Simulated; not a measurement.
# Timings for C5H5BrN2: r²SCAN, CCSD(T) and more

C5H5BrN2 (SMILES Cc1nccnc1Br) has 13 atoms, and is taken here as neutral and with spin multiplicity 1. A run at the CCSD(T)/def2-SVP level (155 basis functions) took 2.0 min, on 2 threads of an Arm Neoverse V1. Every run below took under five minutes.

Neighbour distances: C–Br 1.91 Å, C–N 1.31 to 1.34 Å, C–C 1.39 to 1.49 Å, C–H 1.10 Å. Single points, run with an electronic-structure code. Each run used 2 threads of an Arm Neoverse V1.

| Method | Basis | Energy (hartree) | Correlation energy (hartree) | Wall time | Notes |
| --- | --- | --- | --- | --- | --- |
| MP2 | def2-TZVPP (335 functions) | −2875.12738 | −1.46858 | 26 s | 16 frozen orbitals |
| CCSD(T) | def2-SVP (155 functions) | −2874.29807 | −1.29155 | 2.0 min | 16 frozen orbitals |

No cost ratio is given, since the runs differ in settings.

Another geometry was used too. Neighbour distances: C–Br 1.90 Å, C–N 1.31 to 1.33 Å, C–C 1.39 to 1.49 Å, C–H 1.08 to 1.09 Å. Single point, run with an electronic-structure code. Settings: def2-SVP (155 functions); no search from other starts. r²SCAN-D4 took 5.1 s on 2 threads of an Arm Neoverse V1. Result: energy −2876.48225 hartree, HOMO–LUMO gap 3.91 eV.

The CCSD(T)/def2-SVP run was launched with `dft run input.yaml --threads 2 --pin off --max-ram 5220MiB --events-out events.jsonl --progress --plain --runs-dir runs`.

Each time is the wall time of a single run on a host shared with other jobs, which makes it rough. The program was a development build of December 2026, and later builds may differ in speed. Unless noted, its times include a search for a lower state from other starts. Results belong to these settings; their convergence is not shown here.
